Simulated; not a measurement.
# La2MoO5: results and run times by method

The system is a crystal of composition La2MoO5. A run at the r²SCAN level (16 atoms, 4×4×4 k mesh) needed 1.7 min, on 1 thread of an Intel Xeon 6975P-C (Granite Rapids). Every run below took under five minutes.

Cell: 16 atoms, space group I4/m, edges of 7.073 Å, angles of 100.7°, 100.7° and 128.9°, 15.52 Å³ per atom. Single points with forces, stress, populations and field gradients, computed with an electronic-structure code. Settings: a 4×4×4 k mesh; spin-polarised. Hardware for each run: 1 thread of an Intel Xeon 6975P-C (Granite Rapids).

| Method | Basis | Gap (eV) | Pressure (GPa) | Largest force (eV/Å) | Net moment (μB) | Wall time |
| --- | --- | --- | --- | --- | --- | --- |
| PBE | PAW, 420 eV | 0.16 | −2.3 | 0.521 | 1.99 | 55 s |
| r²SCAN | PAW, 500 eV | 0.56 | −4.5 | 0.794 | 2.00 | 1.7 min |

No ratio is drawn from the two times, since the runs differ in settings. The forces show that the atoms are well away from equilibrium.

The r²SCAN run was launched with `dft run input.yaml --threads 1 --pin off --max-ram 3072MiB --backend cpu --events-out ev --progress --plain --runs-dir out`.

Each time is the wall time of a single run on a host shared with other jobs, which makes it rough. The times of the program are those of a development build of December 2026. With spin, its times can include a search for a lower state. Gaps are read on the k mesh, which can miss the band edges. Results belong to these settings; their convergence is not shown here.
